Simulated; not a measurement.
# The cost of calculations on LiAl2H3S

LiAl2H3S has 7 atoms, and is taken here as neutral and with spin multiplicity 1. A run at the CCSD(T)/def2-TZVPP level (187 basis functions) finished in 23 s, on 2 threads of an Intel Xeon Platinum 8488C (Sapphire Rapids).

Neighbour distances include: Al–S 2.34 Å, Al–Al 2.55 Å, Li–S 2.39 Å, Li–Al 2.59 to 2.85 Å. Single points, computed with an electronic-structure code. Settings: def2-TZVPP (187 functions). Each one ran with 2 threads of an Intel Xeon Platinum 8488C (Sapphire Rapids).

| Method | Energy (hartree) | Correlation energy (hartree) | HOMO–LUMO gap (eV) | Wall time | Notes |
| --- | --- | --- | --- | --- | --- |
| PBE-D4 | −891.96095 | – | – | 1.6 s |  |
| r²SCAN-D4 | −892.33515 | – | – | 3.3 s |  |
| B3LYP-D4 | −892.50432 | – | – | 2.3 s |  |
| PBE0-D4 | −892.04034 | – | 2.95 | 2.7 s |  |
| ωB97M-V | −892.34710 | – | – | 7.0 s |  |
| CCSD(T) | −891.05475 | −0.45520 | – | 23 s | 15 frozen orbitals |

On like hardware and at like settings, r²SCAN-D4 took about 2.1 times as long as PBE-D4, ωB97M-V about 4.5 times and CCSD(T) about 15 times.

The CCSD(T) run was launched with `dft run in.yaml --threads 2 --pin off --events-out ev --progress --plain --max-ram 4352MiB`.

Times are wall-clock times, each measured once on a shared host, where other jobs can slow it. The program was a development build of December 2026, and later builds may differ in speed. Unless noted, its times include a search for a lower state from other starts. The results hold for the settings shown, and need not be converged.
